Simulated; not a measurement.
# Timings for C3H2FNa: HF and r²SCAN

C3H2FNa (SMILES FC1=[C]([Na])C1) has 7 atoms, and is taken here as neutral and with spin multiplicity 1. A run at the r²SCAN-D4/def2-SVP level (81 basis functions) needed 2.8 s, on 1 thread of an Arm Neoverse V1. Every run below took under ten seconds.

Neighbour distances: Na–C 2.18 Å, C–F 1.35 Å, C–C 1.30 to 1.57 Å, C–H 1.09 Å. Single points, run with an electronic-structure code. Each one ran with 1 thread of an Arm Neoverse V1.

| Method | Basis | Energy (hartree) | Wall time | Notes |
| --- | --- | --- | --- | --- |
| r²SCAN-D4 | def2-SVP (81 functions) | −377.17029 | 2.8 s | no search from other starts |
| HF | STO-3G (31 functions) | −371.12717 | 0.18 s |  |

No cost ratio is given, since the runs differ in settings.

The r²SCAN-D4/def2-SVP run was launched with `dft run input.yaml --threads 1 --pin off --max-ram 2610MiB --events-out events.jsonl --progress --plain --runs-dir runs`.

Each time is the wall time of a single run on a shared host, where other jobs can slow it. The times of the program are those of a development build of December 2026. Unless noted, its times include a search for a lower state from other starts. Results belong to these settings; their convergence is not shown here.
